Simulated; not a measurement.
# Timings for CH4BN: PBE, CCSD(T) and more

CH4BN has 7 atoms, and is taken here with a charge of +1 and with spin multiplicity 2. A run at the CCSD(T)/def2-TZVPP level (149 basis functions) needed 49 s, on 2 threads of an Arm Neoverse V1.

Neighbour distances include: C–N 1.28 Å, B–C 1.56 Å, N–H 1.02 Å, C–H 1.10 Å. Single points, computed with an electronic-structure code. Settings: unrestricted. Each one ran with 2 threads of an Arm Neoverse V1.

| Method | Basis | Energy (hartree) | Correlation energy (hartree) | Wall time | Notes |
| --- | --- | --- | --- | --- | --- |
| PBE-D4 | def2-TZVPP (149 functions) | −119.56437 | – | 2.2 s |  |
| r²SCAN-D4 | def2-TZVPP (149 functions) | −119.65041 | – | 5.5 s |  |
| B3LYP-D4 | def2-TZVPP (149 functions) | −119.73791 | – | 3.1 s |  |
| PBE0-D4 | def2-TZVPP (149 functions) | −119.57167 | – | 3.2 s |  |
| ωB97M-V | def2-TZVPP (149 functions) | −119.66202 | – | 9.5 s |  |
| B2PLYP | def2-TZVPP (149 functions) | −119.61533 | – | 7.5 s | 3 frozen orbitals |
| MP2 | def2-QZVPP (291 functions) | −119.42225 | −0.42426 | 19 s | 3 frozen orbitals |
| CCSD(T) | def2-TZVPP (149 functions) | −119.45679 | −0.46419 | 49 s | 3 frozen orbitals |

No ratio to PBE-D4/def2-TZVPP is drawn for the higher levels, because of different settings or searches for a lower state. ⟨S²⟩ of the unrestricted determinant reaches 0.92, against 0.75 for a pure spin state. The T1 diagnostic reaches 0.049, so coupled cluster is less dependable here than usual.

The CCSD(T)/def2-TZVPP run was launched with `dft run in.yaml --threads 2 --pin off --events-out ev --progress --plain --max-ram 4352MiB`.

Each time is the wall time of a single run on a host shared with other jobs, which makes it rough. The times of the program are those of a development build of December 2026. Unless noted, its times include a search for a lower state from other starts. The results hold for the settings shown, and need not be converged.
